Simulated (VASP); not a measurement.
# Li2ZrTe6 at 2 levels of theory: results, times and hardware

The system is a crystal of composition Li2ZrTe6. A run at the r²SCAN level (9 atoms, 3×3×3 k mesh) finished in 12 min in VASP, with 1 MPI rank on an AMD EPYC (Zen 5).

Cell: 9 atoms, space group P-31m, edges of 6.608, 6.608 and 6.184 Å, angles of 90°, 90° and 120°, 25.98 Å³ per atom. Single points with forces and stress, computed with VASP 6.6.1. Settings: a 3×3×3 k mesh; no spin polarisation. Each run used 1 MPI rank on an AMD EPYC (Zen 5).

| Method | Basis | Gap (eV) | Pressure (GPa) | Largest force (eV/Å) | Wall time |
| --- | --- | --- | --- | --- | --- |
| LDA | PAW (Li_sv, Te, Zr_sv), 750 eV | none | 4.2 | 1.265 | 2.6 min |
| r²SCAN | PAW (Li_sv, Te, Zr_sv), 830 eV | none | 8.7 | 1.486 | 12 min |

No cost ratio is given, since the runs differ in settings. The forces show that the atoms are well away from equilibrium. The time of r²SCAN includes a first step with PBE, which took 3.1 min.

Each step of the r²SCAN run was launched with `mpirun -np 1 vasp_std > vasp.out`.

Times are wall-clock times, each measured once on a shared host, where other jobs can slow it. The results hold for the settings shown, and need not be converged.
